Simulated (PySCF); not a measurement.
# C4H8OSi: results and run times by method

C4H8OSi (SMILES CC#C[SiH2]OC) has 14 atoms, and is taken here as neutral and with spin multiplicity 1. A TDDFT calculation at the PBE0/def2-SVPD level (191 basis functions) needed 20 s in PySCF, on 1 thread of an Arm Neoverse V1. Every run below took under a minute.

Neighbour distances include: Si–O 1.63 Å, Si–C 1.85 Å, C–O 1.39 Å, C–C 1.21 to 1.45 Å. TDDFT calculations with polarisability, computed with PySCF 2.14.0 (with in-house routines). Settings: density fitting. Each run used 1 thread of an Arm Neoverse V1.
- BP86 (aug-cc-pVDZ, 214 functions; 1 singlet; Tamm–Dancoff; also fields on a grid): 39 s; lowest singlet excitation 5.45 eV, HOMO–LUMO gap 5.39 eV
- PBE0 (def2-SVPD, 191 functions; 6 singlets and 2 triplets): 20 s; lowest singlet excitation 5.79 eV, HOMO–LUMO gap 7.54 eV

No cost ratio is given, since the runs differ in settings.

Times are wall-clock times, each measured once on a host shared with other jobs, which makes it rough. The results hold for the settings shown, and need not be converged.
